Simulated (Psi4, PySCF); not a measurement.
# How long does MP2 take for C2H2ClF?

C2H2ClF has 6 atoms, and is taken here with a charge of +1 and with spin multiplicity 2. A run at the MP2/def2-SVPD level (106 basis functions) took 11 s in Psi4, on 1 thread of an AMD EPYC 7R43 (Zen 3).

Neighbour distances: C–Cl 1.71 Å, C–F 1.32 Å, C–C 1.32 Å, C–H 1.08 Å. Single points, run with Psi4 1.11. Settings: def2-SVPD (106 functions); unrestricted. Hardware for each run: 1 thread of an AMD EPYC 7R43 (Zen 3).
- HF (also forces): 8.7 s; energy −635.19017 hartree
- MP2 (8 frozen orbitals): 11 s; energy −635.76416 hartree, correlation energy −0.57400 hartree

No cost ratio is given, since the runs differ in settings.

Another geometry was used too. Neighbour distances: C–Cl 1.72 Å, C–F 1.32 Å, C–C 1.33 Å, C–H 1.09 Å. Single point, computed with PySCF 2.14.0 (with in-house routines). Settings: ma-def2-TZVP (158 functions); unrestricted; density fitting. ωB97X-D3(BJ) result: energy −637.18673 hartree.

The MP2/def2-SVPD run was launched with `psi4 --qcschema c2h2clf.json -n 1 --memory 1600MB`.

Times are wall-clock times, each measured once on a shared host, where other jobs can slow it. Results belong to these settings; their convergence is not shown here.
